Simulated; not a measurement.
# Timings for CH6B2Si: PBE, CCSD(T) and more

CH6B2Si has 10 atoms, and is taken here as neutral and with spin multiplicity 1. A run at the CCSD(T)/def2-TZVPP level (219 basis functions) needed 76 s, on 2 threads of an Intel Xeon Platinum 8259CL (Cascade Lake). Every run below took under five minutes.

Neighbour distances include: Si–C 1.67 Å, B–C 1.37 Å, B–B 1.70 Å, Si–H 1.48 Å. Single points, computed with an electronic-structure code. Settings: def2-TZVPP (219 functions). Each run used 2 threads of an Intel Xeon Platinum 8259CL (Cascade Lake).

| Method | Energy (hartree) | Correlation energy (hartree) | HOMO–LUMO gap (eV) | Wall time | Notes |
| --- | --- | --- | --- | --- | --- |
| PBE-D4 | −380.53492 | – | – | 3.3 s |  |
| r²SCAN-D4 | −380.73637 | – | – | 5.0 s |  |
| B3LYP-D4 | −380.87050 | – | – | 6.0 s |  |
| PBE0-D4 | −380.57647 | – | 4.61 | 5.5 s |  |
| ωB97M-V | −380.73698 | – | – | 14 s |  |
| CCSD(T) | −380.13739 | −0.58293 | – | 76 s | 8 frozen orbitals |

With matching settings and hardware, r²SCAN-D4 took about 1.5 times as long as PBE-D4, ωB97M-V about 4.3 times and CCSD(T) about 23 times.

The CCSD(T) run was launched with `dft run in.yaml --threads 2 --pin off --events-out ev --progress --plain --max-ram 4352MiB`.

Times are wall-clock times, each measured once on a shared host, where other jobs can slow it. The program was a development build of December 2026, and later builds may differ in speed. Unless noted, its times include a search for a lower state from other starts. The results hold for the settings shown, and need not be converged.
